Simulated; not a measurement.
# How long does CCSD(T) take for GaHClF?

GaHClF has 4 atoms, and is taken here as neutral and with spin multiplicity 1. A run at the CCSD(T)/def2-TZVPP level (135 basis functions) finished in 16 s, on 2 threads of an Arm Neoverse V1. Every run below took under a minute.

Neighbour distances: Ga–Cl 2.30 Å, F–H 0.95 Å. No bond of normal length joins GaCl and HF, which come within 2.09 Å. Single points, run with an electronic-structure code. Each one ran with 2 threads of an Arm Neoverse V1.

| Method | Basis | Energy (hartree) | Correlation energy (hartree) | HOMO–LUMO gap (eV) | Wall time | Notes |
| --- | --- | --- | --- | --- | --- | --- |
| BLYP-D4 | def2-TZVPP (135 functions) | −2485.71099 | – | – | 1.1 s |  |
| PBE-D4 | def2-TZVPP (135 functions) | −2485.06619 | – | – | 1.1 s |  |
| B97M-V | def2-TZVPP (135 functions) | −2485.10451 | – | – | 4.5 s |  |
| r²SCAN-D4 | def2-TZVPP (135 functions) | −2485.54829 | – | – | 2.9 s |  |
| HF | STO-3G (33 functions) | −2454.05594 | – | – | 0.45 s |  |
| B3LYP-D4 | def2-TZVPP (135 functions) | −2485.71056 | – | – | 1.6 s |  |
| PBE0-D4 | def2-TZVPP (135 functions) | −2485.13572 | – | 5.88 | 1.6 s |  |
| ωB97M-V | def2-TZVPP (135 functions) | −2485.48395 | – | – | 5.5 s |  |
| PBE-QIDH | def2-TZVPP (135 functions) | −2484.69541 | – | – | 3.0 s | 15 frozen orbitals |
| MP2 | def2-QZVPP (246 functions) | −2483.91641 | −0.95844 | – | 8.0 s | 15 frozen orbitals |
| RPA@PBE | def2-TZVPP (135 functions) | −2483.87389 | −1.02323 | – | 2.3 s | 15 frozen orbitals |
| CCSD(T) | def2-TZVPP (135 functions) | −2483.60472 | −0.70377 | – | 16 s | 15 frozen orbitals |

At the same numerical settings on the same kind of machine, PBE-QIDH/def2-TZVPP took about 2.6 times as long as PBE-D4/def2-TZVPP, RPA@PBE/def2-TZVPP about 2.0 times and CCSD(T)/def2-TZVPP about 14 times. No ratio to PBE-D4/def2-TZVPP is drawn for MP2/def2-QZVPP, since the runs differ in settings.

The CCSD(T)/def2-TZVPP run was launched with `dft run in.yaml --threads 2 --pin off --events-out ev --progress --plain --max-ram 4352MiB`.

Times are wall-clock times, each measured once on a shared host, where other jobs can slow it. The program was a development build of December 2026, and later builds may differ in speed. Unless noted, its times include a search for a lower state from other starts. Results belong to these settings; their convergence is not shown here.
